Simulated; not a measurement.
# Timings for VHO2F2: HF and B3LYP

VHO2F2 (SMILES [O]=[V]([OH])([F])[F]) has 6 atoms, and is taken here as neutral and with spin multiplicity 3, which need not be its ground state. A run at the B3LYP/6-31G* level (98 basis functions) finished in 2.3 min, on 1 thread of an Arm Neoverse V2.

Neighbour distances: V–F 1.72 Å, V–O 1.55 to 1.74 Å, O–H 0.96 Å. Single points, run with an electronic-structure code. Settings: unrestricted. Each run used 1 thread of an Arm Neoverse V2.
- HF (STO-3G, 39 functions): 8.1 s; energy −1277.62865 hartree
- B3LYP (6-31G*, 98 functions): 2.3 min; energy −1294.70806 hartree

No cost ratio is given, since the runs differ in settings.

The B3LYP/6-31G* run was launched with `dft run molecule.yaml --threads 1 --pin off --max-ram 2610MiB --events-out events.jsonl --progress --plain --runs-dir runs`.

Times are wall-clock times, each measured once on a shared host, where other jobs can slow it. The program was a development build of December 2026, and later builds may differ in speed. Unless noted, its times include a search for a lower state from other starts. The results hold for the settings shown, and need not be converged.
